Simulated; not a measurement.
C5H11F3Si at 12 levels of theory: results, times and hardware

C5H11F3Si (SMILES CC(C)(C)C[Si](F)(F)F) has 20 atoms, and is taken here as neutral and with spin multiplicity 1. A run at the CCSD(T)/def2-TZVPP level (444 basis functions) needed 31 s, on one NVIDIA H100 GPU and 4 threads of an AMD EPYC 7R13 (Zen 3). Every run below took under a minute.

Neighbour distances: Si–F 1.58 Å, Si–C 1.84 Å, C–C 1.53 to 1.54 Å, C–H 1.09 to 1.10 Å. Single points, computed with an electronic-structure code. Each run used one NVIDIA H100 GPU and 4 threads of an AMD EPYC 7R13 (Zen 3).

Method      Basis                       Energy (hartree)  Correlation energy (hartree)  HOMO–LUMO gap (eV)  Dipole (D)  Wall time  Notes
LDA         def2-TZVPP (444 functions)  −781.71266        –                             7.35                –           2.5 s
revPBE-D4   def2-TZVPP (444 functions)  −786.44487        –                             7.57                –           2.7 s
B97M-V      def2-TZVPP (444 functions)  −786.46696        –                             7.99                –           3.8 s
r²SCAN-D4   def2-TZVPP (444 functions)  −786.37313        –                             8.33                2.62        4.0 s      also forces
HF          cc-pVTZ (428 functions)     −783.42865        –                             –                   –           2.5 s
HSE06-D4    def2-TZVPP (444 functions)  −785.96575        –                             8.91                –           3.1 s
PBE0-D4     def2-TZVPP (444 functions)  −785.99799        –                             9.68                –           2.7 s
r²SCANh-D4  def2-TZVPP (444 functions)  −786.35040        –                             9.09                –           4.3 s
PBE-QIDH    def2-TZVPP (444 functions)  −785.85005        –                             –                   –           3.5 s      13 frozen orbitals
MP2         def2-QZVPP (856 functions)  −785.36979        −1.87971                      –                   –           9.0 s      13 frozen orbitals
RPA@PBE     def2-TZVPP (444 functions)  −786.12209        −2.76521                      –                   –           4.4 s      13 frozen orbitals
CCSD(T)     def2-TZVPP (444 functions)  −785.31784        −1.86094                      –                   –           31 s       13 frozen orbitals

No ratio to LDA/def2-TZVPP is drawn for the higher levels, because of different settings or a GPU on a shared host.

The CCSD(T)/def2-TZVPP run was launched with:
    dft run in.yaml --threads 4 --pin off --events-out ev --progress --plain --max-ram 41984MiB --backend cuda --devices 0, --max-vram 37GiB

Times are wall-clock times, each measured once on a host shared with other jobs, which makes it rough. Other jobs may have used the GPU too. The times of the program are those of a development build of December 2026. Unless noted, its times include a search for a lower state from other starts. Results belong to these settings; their convergence is not shown here.
